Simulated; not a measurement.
# How long does CCSD(T) take for CH7SSbSi?

CH7SSbSi (SMILES C[SiH2][S][SbH2]) has 11 atoms, and is taken here as neutral and with spin multiplicity 1. A run at the CCSD(T)/def2-TZVPP level (263 basis functions) finished in 2.4 min, on 4 threads of an Intel Xeon Platinum 8259CL (Cascade Lake). Every run below took under five minutes.

Neighbour distances include: Sb–S 2.43 Å, Si–S 2.14 Å, Si–C 1.86 Å, Sb–H 1.71 Å. Single points, run with an electronic-structure code. Settings: core potential. Each run used 4 threads of an Intel Xeon Platinum 8259CL (Cascade Lake).

| Method | Basis | Energy (hartree) | Correlation energy (hartree) | HOMO–LUMO gap (eV) | Dipole (D) | Wall time | Notes |
| --- | --- | --- | --- | --- | --- | --- | --- |
| PBE-D4 | def2-TZVPP (263 functions) | −969.95587 | – | 3.95 | 0.97 | 2.9 s | also forces |
| r²SCAN-D4 | def2-TZVPP (263 functions) | −970.35504 | – | 4.43 | 1.00 | 5.0 s | also forces |
| B3LYP-D4 | def2-TZVPP (263 functions) | −970.48322 | – | 5.44 | 1.10 | 6.0 s | also forces |
| PBE0-D4 | def2-TZVPP (263 functions) | −970.03961 | – | 5.90 | – | 3.7 s |  |
| ωB97X-V | def2-TZVPP (263 functions) | −970.20175 | – | 10.13 | – | 9.0 s |  |
| B2PLYP | def2-TZVPP (263 functions) | −969.83516 | – | – | – | 6.5 s | 15 frozen orbitals |
| MP2 | def2-QZVPP (489 functions) | −968.89029 | −1.11365 | – | – | 23 s | 15 frozen orbitals |
| CCSD(T) | def2-TZVPP (263 functions) | −968.66789 | −0.91576 | – | – | 2.4 min | 15 frozen orbitals |

On like hardware and at like settings, r²SCAN-D4/def2-TZVPP took about 1.8 times as long as PBE-D4/def2-TZVPP, and B3LYP-D4/def2-TZVPP about 2.1 times. No ratio to PBE-D4/def2-TZVPP is drawn for the other higher levels, since the runs differ in settings.

The CCSD(T)/def2-TZVPP run was launched with `dft run in.yaml --threads 4 --pin off --events-out ev --progress --plain --max-ram 10444MiB`.

Each time is the wall time of a single run on a host shared with other jobs, which makes it rough. The times of the program are those of a development build of December 2026. Unless noted, its times include a search for a lower state from other starts. Results belong to these settings; their convergence is not shown here.
